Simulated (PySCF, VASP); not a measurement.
# What G₀W₀@PBE0 cost for CH2BrN

The system is CH2BrN in a periodic box. A run at the G₀W₀@PBE0 level (5 atoms, 1×1×1 k mesh) needed 50 s in PySCF, on 2 threads of an Intel Xeon at 2.7 GHz, building on an earlier run.

Cell: 5 atoms, edges of 13.000, 11.000 and 11.000 Å, angles of 90°. Single points, computed with PySCF 2.14.0. Settings: Gaussian basis pob-tzvp-rev2 (all-electron); a 1×1×1 k mesh; no spin polarisation; integrals read from an earlier run. Hardware for each run: 2 threads of an Intel Xeon at 2.7 GHz.

| Method | Gap (eV) | Correlation energy (eV/atom) | Wall time | Notes |
| --- | --- | --- | --- | --- |
| RPA@PBE | – | −4.521 | 44 s | 11 frozen bands; time includes a second solve with a finite-size correction |
| G₀W₀@PBE0 | 11.63 | – | 50 s | 11 frozen bands |

No ratio is drawn from the two times, because of a start from an earlier run. The 11.63 eV of G₀W₀@PBE0 is a quasiparticle gap; its starting point has 7.16 eV.

Cell: 5 atoms, edges of 13.000, 11.000 and 11.000 Å, angles of 90°. Its atoms' positions may differ from those above. Single points with forces and stress, run with VASP 6.6.1. Settings: a 1×1×1 k mesh; no spin polarisation. Hardware for each run: 1 MPI rank on an Intel Xeon Platinum 8488C (Sapphire Rapids).

| Method | Basis | Gap (eV) | Largest force (eV/Å) | Notes |
| --- | --- | --- | --- | --- |
| PBE | PAW (Br, C, H, N), 520 eV | 5.00 | 0.847 |  |
| B3LYP | PAW (Br, C_s, H_s, N_s), 400 eV | 6.87 | 1.334 | PRECFOCK = Fast; also fields on a grid |

The forces show that the atoms are well away from equilibrium.

The G₀W₀@PBE0 run was launched with `OMP_NUM_THREADS=2 python -u run.py > log`.

Each time is the wall time of a single run on a host shared with other jobs, which makes it rough. Gaps lie between the cell's highest filled and lowest empty level on the k mesh. The results hold for the settings shown, and need not be converged.
